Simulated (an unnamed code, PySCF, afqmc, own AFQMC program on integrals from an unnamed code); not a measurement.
# The cost of calculations on SO

SO has 2 atoms, and is taken here with a charge of +1 and with spin multiplicity 4, which need not be its ground state. A run at the CCSD(T)/def2-QZVPP level (127 basis functions) needed 43 s in the unnamed code, on 1 thread of an Arm Neoverse V1.

Neighbour distances: S–O 1.64 Å. The geometry need not be a minimum. Single points, run with the unnamed code.

| Method | Basis | Energy (hartree) | Correlation energy (hartree) | Wall time | Hardware | Notes |
| --- | --- | --- | --- | --- | --- | --- |
| PBE | 6-31G (22 functions) | −472.55463 | – | 1.0 s | 1 thread, Arm Neoverse V2 | unrestricted |
| B97M-V | 6-31G (22 functions) | −472.66915 | – | 3.6 s | 1 thread, Arm Neoverse V2 | unrestricted |
| r²SCAN | 6-31G (22 functions) | −472.73715 | – | 2.6 s | 1 thread, Arm Neoverse V2 | unrestricted |
| HF | 6-31G (22 functions) | −471.84544 | – | 0.24 s | 1 thread, Arm Neoverse V2 | unrestricted |
| B3LYP | 6-31G (22 functions) | −472.81265 | – | 1.2 s | 1 thread, Arm Neoverse V2 | unrestricted |
| PBE0 | 6-31G (22 functions) | −472.57901 | – | 1.2 s | 1 thread, Arm Neoverse V2 | unrestricted |
| ωB97M-V | 6-31G (22 functions) | −472.75412 | – | 4.9 s | 1 thread, Arm Neoverse V2 | unrestricted |
| B2PLYP | 6-31G (22 functions) | −472.56619 | – | 1.8 s | 1 thread, Arm Neoverse V2 | 6 frozen orbitals; unrestricted |
| MP2 | 6-31G (22 functions) | −471.96529 | −0.11985 | 0.42 s | 1 thread, Arm Neoverse V2 | 6 frozen orbitals; unrestricted |
| RPA@PBE | 6-31G (22 functions) | −472.05724 | −0.23118 | 1.1 s | 1 thread, Arm Neoverse V2 | 6 frozen orbitals; unrestricted |
| MRCISD+Q(5,5) | 6-31G (22 functions) | −471.98248 | – | 1.2 s | 1 thread, Arm Neoverse V1 | frozen core; restricted open-shell |
| CCSD(T) | 6-31G (22 functions) | −471.98318 | −0.13775 | 1.1 s | 1 thread, Arm Neoverse V2 | 6 frozen orbitals; unrestricted |
| CCSD(T) | def2-QZVPP (127 functions) | −472.36464 | −0.36467 | 43 s | 1 thread, Arm Neoverse V1 | 6 frozen orbitals; unrestricted |
| CCSDT | 6-31G (22 functions) | −471.98773 | −0.14753 | 28 s | 1 thread, Arm Neoverse V2 | no frozen orbitals; restricted open-shell; also forces |
| CCSDT(Q) | 6-31G (22 functions) | −471.98458 | −0.13914 | 3.5 s | 1 thread, Arm Neoverse V2 | 6 frozen orbitals; unrestricted |
| CCSDTQ | 6-31G (22 functions) | −471.98459 | −0.13915 | 36 s | 1 thread, Arm Neoverse V2 | 6 frozen orbitals; unrestricted |
| full CI | 6-31G (22 functions) | −471.98460 | – | 2.1 min | 1 thread, Arm Neoverse V2 | 6 frozen orbitals; restricted open-shell |

No ratio to PBE/6-31G is drawn for the higher levels, because of different hardware or settings or searches for a lower state. CCSDTQ/6-31G lies 1.41 millihartree below CCSD(T)/6-31G.

The geometry is the same as above. Single point, computed with afqmc (an in-house AFQMC program). Settings: cc-pVDZ (32 functions); unrestricted; 11 correlated electrons; integrals made beforehand. AFQMC/CISD (phaseless, with the CISD trial state; statistical error 0.45 millihartree) result: energy −472.20329 hartree.

Another geometry was used too. Neighbour distances: S–O 1.50 Å. Single points, run with PySCF 2.14.0 (with in-house routines). Settings: unrestricted. Each run used 1 thread of an Arm Neoverse V1.

| Method | Basis | Energy (hartree) | Correlation energy (hartree) | Notes |
| --- | --- | --- | --- | --- |
| HF | aug-cc-pVTZ (96 functions) | −471.90656 | – | density fitting |
| B3LYP-D3(BJ) | ma-def2-TZVP (76 functions) | −472.92014 | – | density fitting |
| MP2 | aug-cc-pVTZ (96 functions) | −472.23429 | −0.32763 | 6 frozen orbitals |
| CCSD(T) | aug-cc-pVTZ (96 functions) | −472.27697 | −0.37031 | 6 frozen orbitals |

No ratio to HF/aug-cc-pVTZ is drawn for B3LYP-D3(BJ)/ma-def2-TZVP, MP2/aug-cc-pVTZ or CCSD(T)/aug-cc-pVTZ, since the runs differ in settings. MP2/aug-cc-pVTZ gives 88 % of the correlation energy of CCSD(T)/aug-cc-pVTZ. The T1 diagnostic reaches 0.053, so coupled cluster is less dependable here than usual.

The CCSD(T)/def2-QZVPP run was launched with `dft run in.yaml --threads 1 --pin off --events-out ev --progress --plain --max-ram 1843MiB`.

Times are wall-clock times, each measured once on a shared host, where other jobs can slow it. The unnamed code was a development build of December 2026, and later builds may differ in speed. Unless noted, its times include a search for a lower state from other starts. Results belong to these settings; their convergence is not shown here.
